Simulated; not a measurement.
# How long does r²SCAN take for CH5NS?

CH5NS (SMILES C[NH2+][S-]) has 8 atoms, and is taken here as neutral and with spin multiplicity 1. A run at the r²SCAN-D4/def2-SVP level (71 basis functions) needed 0.92 s, on 2 threads of an Arm Neoverse V2.

Neighbour distances: N–S 1.85 Å, C–N 1.46 Å, N–H 1.02 Å, C–H 1.09 Å. Single points, run with an electronic-structure code. Each run used 2 threads of an Arm Neoverse V2.
- r²SCAN-D4 (def2-SVP, 71 functions; no search from other starts): 0.92 s; energy −493.72186 hartree
- HF (STO-3G, 24 functions): 0.08 s; energy −487.12672 hartree

No ratio is drawn from the two times, since the runs differ in settings.

The r²SCAN-D4/def2-SVP run was launched with `dft run input.yaml --threads 2 --pin off --max-ram 4350MiB --events-out events.jsonl --progress --plain --runs-dir runs`.

Each time is the wall time of a single run on a host shared with other jobs, which makes it rough. The program was a development build of December 2026, and later builds may differ in speed. Unless noted, its times include a search for a lower state from other starts. Results belong to these settings; their convergence is not shown here.
